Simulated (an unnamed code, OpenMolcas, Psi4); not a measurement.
The cost of calculations on C2F5

C2F5 has 7 atoms, and is taken here with a charge of +1 and with spin multiplicity 1. A run at the CCSD(T)/cc-pVDZ level (98 basis functions) took 50 s in the unnamed code, on 1 thread of an Intel Xeon Platinum 8488C (Sapphire Rapids).

Neighbour distances: C–F 1.31 to 1.34 Å, C–C 1.51 Å. Single points, computed with the unnamed code. Settings: cc-pVDZ (98 functions). Hardware for each run: 1 thread of an Intel Xeon Platinum 8488C (Sapphire Rapids).

Method    Energy (hartree)  Correlation energy (hartree)  HOMO–LUMO gap (eV)  Wall time  Notes
BLYP      −574.95973        –                             1.99                5.1 s
PBE       −574.47249        –                             2.01                5.1 s
r²SCAN    −574.77268        –                             2.59                8.7 s
HF        −572.50272        –                             15.08               2.8 s
HSE06     −574.43052        –                             4.23                6.9 s
PBE0      −574.45232        –                             5.03                6.3 s
ωB97M-V   −574.87708        –                             9.98                46 s
PBE-QIDH  −574.24215        –                             –                   10 s       7 frozen orbitals
MP2       −573.69245        −1.18973                      –                   3.6 s      7 frozen orbitals
RPA@PBE   −574.15873        −1.75245                      –                   11 s       7 frozen orbitals
CCSD(T)   −573.73575        −1.23303                      –                   50 s       7 frozen orbitals

At the same numerical settings on the same kind of machine, ωB97M-V took about 9.0 times as long as PBE, PBE-QIDH about 2.0 times and MP2 about 0.71 times. A ratio under one can come from fewer iterations or a quieter host. No ratio to PBE is drawn for RPA@PBE or CCSD(T), because of different settings or searches for a lower state. MP2 gives 96 % of the correlation energy of CCSD(T).

The geometry is the same as above. Single points, computed with Psi4 1.11. Settings: cc-pVDZ (98 functions).

Method  Energy (hartree)  Correlation energy (hartree)  HOMO–LUMO gap (eV)  Notes
PBE     −574.47249        –                             2.01
r²SCAN  −574.77269        –                             2.59                also forces
HF      −572.50272        –                             15.08               also forces
PBE0    −574.45232        –                             5.03                also forces
B2PLYP  −574.57593        –                             –                   7 frozen orbitals; density fitting for correlation
MP2     −573.69245        −1.18973                      –                   7 frozen orbitals
MP3     −573.68069        −1.17796                      –                   7 frozen orbitals
CCSD    −573.70376        −1.20104                      –                   7 frozen orbitals

MP2 gives 99 % of the correlation energy of CCSD.

The geometry is the same as above. Single points, computed with OpenMolcas 26.06. Settings: cc-pVDZ (98 functions). Each one ran with 1 thread of an Intel Xeon Platinum 8488C (Sapphire Rapids).

Method   Energy (hartree)  Correlation energy (hartree)  HOMO–LUMO gap (eV)  Notes
PBE      −574.47249        –                             2.01
r²SCAN   −574.77268        –                             2.59
HF       −572.50272        –                             15.08
B3LYP    −574.99603        –                             4.39
B2PLYP   −574.57586        –                             –                   7 frozen orbitals
MP2      −573.69245        −1.18973                      –                   7 frozen orbitals
CCSD(T)  −573.73575        −1.23303                      –                   7 frozen orbitals; Cholesky decomposition

The CCSD(T) (unnamed code) run was launched with:
    dft run job.yaml --threads 1 --pin off --max-ram 3480MiB --events-out events.jsonl --progress --plain --runs-dir runs

Times are wall-clock times, each measured once on a host shared with other jobs, which makes it rough. The times of the unnamed code are those of a development build of December 2026. Unless noted, its times include a search for a lower state from other starts. Results belong to these settings; their convergence is not shown here.
